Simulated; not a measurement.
# Timings for CH3AgNNa: r²SCAN, CCSD(T) and more

CH3AgNNa has 7 atoms, and is taken here as neutral and with spin multiplicity 1. A run at the CCSD(T)/def2-TZVP level (152 basis functions) took 94 s, on 2 threads of an Arm Neoverse V1.

Neighbour distances include: Na–Ag 2.70 Å, Ag–C 2.14 Å, Na–N 2.24 Å, Na–C 2.70 Å. Single points, run with an electronic-structure code. Settings: core potential. Each run used 2 threads of an Arm Neoverse V1.

| Method | Basis | Energy (hartree) | Correlation energy (hartree) | HOMO–LUMO gap (eV) | Dipole (D) | Wall time | Notes |
| --- | --- | --- | --- | --- | --- | --- | --- |
| PBE0 | def2-TZVPD (176 functions) | −403.75005 | – | 4.40 | 6.14 | 6.0 s | also forces |
| CCSD(T) | def2-TZVP (152 functions) | −403.11136 | −1.08121 | – | – | 94 s | 3 frozen orbitals |

No cost ratio is given, since the runs differ in settings.

Another geometry was used too. Neighbour distances include: Na–Ag 2.80 Å, Ag–C 2.15 Å, Na–N 2.17 Å, Na–C 2.43 Å. Single point, run with an electronic-structure code. Settings: def2-SVP (89 functions); no search from other starts; core potential. r²SCAN-D4 took 2.0 s on 2 threads of an Arm Neoverse V1. Result: energy −403.73597 hartree.

The CCSD(T)/def2-TZVP run was launched with `dft run input.yaml --threads 2 --pin off --max-ram 4350MiB --events-out events.jsonl --progress --plain --runs-dir runs`.

Each time is the wall time of a single run on a shared host, where other jobs can slow it. The times of the program are those of a development build of December 2026. Unless noted, its times include a search for a lower state from other starts. Results belong to these settings; their convergence is not shown here.
